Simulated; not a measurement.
# How long does CCSD(T) take for C5H7BO2?

C5H7BO2 (SMILES COB1C=CC(O)=C1) has 15 atoms, and is taken here as neutral and with spin multiplicity 1. A run at the CCSD(T)/def2-SVP level (147 basis functions) needed 1.8 min, on 2 threads of an Intel Xeon at 2.5 GHz (Skylake/Cascade Lake).

Neighbour distances include: C–O 1.34 to 1.41 Å, B–O 1.35 Å, C–C 1.34 to 1.51 Å, B–C 1.56 to 1.61 Å. Single points, computed with an electronic-structure code. Each one ran with 2 threads of an Intel Xeon at 2.5 GHz (Skylake/Cascade Lake).
- MP2 (def2-TZVPP, 346 functions; 8 frozen orbitals): 45 s; energy −369.33660 hartree, correlation energy −1.35753 hartree
- CCSD(T) (def2-SVP, 147 functions; 8 frozen orbitals): 1.8 min; energy −368.75276 hartree, correlation energy −1.19609 hartree

No ratio is drawn from the two times, since the runs differ in settings.

Another geometry was used too. Neighbour distances include: C–O 1.35 to 1.40 Å, B–O 1.33 Å, C–C 1.33 to 1.48 Å, B–C 1.56 to 1.60 Å. Single point, run with an electronic-structure code. Settings: def2-SVP (147 functions); no search from other starts. r²SCAN-D4 took 2.0 s on 2 threads of an Intel Xeon 6975P-C (Granite Rapids). Result: energy −369.56198 hartree, HOMO–LUMO gap 2.53 eV.

The CCSD(T)/def2-SVP run was launched with `dft run input.yaml --threads 2 --pin off --max-ram 5220MiB --events-out events.jsonl --progress --plain --runs-dir runs`.

Times are wall-clock times, each measured once on a shared host, where other jobs can slow it. The program was a development build of December 2026, and later builds may differ in speed. Unless noted, its times include a search for a lower state from other starts. Results belong to these settings; their convergence is not shown here.
